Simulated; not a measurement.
# Ge2HClF: results and run times by method

Ge2HClF (SMILES [F][Ge]([Cl])=[GeH]) has 5 atoms, and is taken here as neutral and with spin multiplicity 2. A run at the r²SCAN-D4/def2-SVP level (101 basis functions) finished in 3.3 s, on 2 threads of an AMD EPYC 7R43 (Zen 3). Every run below took under ten seconds.

Neighbour distances: Ge–Ge 2.48 Å, Ge–Cl 2.14 Å, Ge–F 1.84 Å, Ge–H 1.60 Å. Single points, computed with an electronic-structure code. Settings: unrestricted. Hardware for each run: 2 threads of an AMD EPYC 7R43 (Zen 3).

| Method | Basis | Energy (hartree) | Wall time | Notes |
| --- | --- | --- | --- | --- |
| r²SCAN-D4 | def2-SVP (101 functions) | −4713.86518 | 3.3 s | no search from other starts |
| HF | STO-3G (51 functions) | −4656.68035 | 1.6 s |  |

No cost ratio is given, since the runs differ in settings.

The r²SCAN-D4/def2-SVP run was launched with `dft run input.yaml --threads 2 --pin off --max-ram 4350MiB --events-out events.jsonl --progress --plain --runs-dir runs`.

Each time is the wall time of a single run on a shared host, where other jobs can slow it. The times of the program are those of a development build of December 2026. Unless noted, its times include a search for a lower state from other starts. The results hold for the settings shown, and need not be converged.
